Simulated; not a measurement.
# Timings for CHB2FO: HF and r²SCAN

CHB2FO (SMILES B1=C2OB12.F) has 6 atoms, and is taken here as neutral and with spin multiplicity 1. A run at the r²SCAN-D4/def2-SVP level (75 basis functions) took 1.2 s, on 2 threads of an Intel Xeon Platinum 8259CL (Cascade Lake). Every run below took under ten seconds.

Neighbour distances include: C–O 1.63 Å, B–O 1.27 Å, B–C 1.41 to 1.92 Å, B–B 1.56 Å. No bond of normal length joins CB2O and HF, which come within 1.64 Å. Single points, computed with an electronic-structure code. Each one ran with 2 threads of an Intel Xeon Platinum 8259CL (Cascade Lake).
- r²SCAN-D4 (def2-SVP, 75 functions; no search from other starts): 1.2 s; energy −262.84228 hartree, HOMO–LUMO gap 0.58 eV
- HF (STO-3G, 26 functions): 0.18 s; energy −258.20972 hartree

No cost ratio is given, since the runs differ in settings.

The r²SCAN-D4/def2-SVP run was launched with `dft run input.yaml --threads 2 --pin off --max-ram 4350MiB --events-out events.jsonl --progress --plain --runs-dir runs`.

Each time is the wall time of a single run on a shared host, where other jobs can slow it. The times of the program are those of a development build of December 2026. Unless noted, its times include a search for a lower state from other starts. Results belong to these settings; their convergence is not shown here.
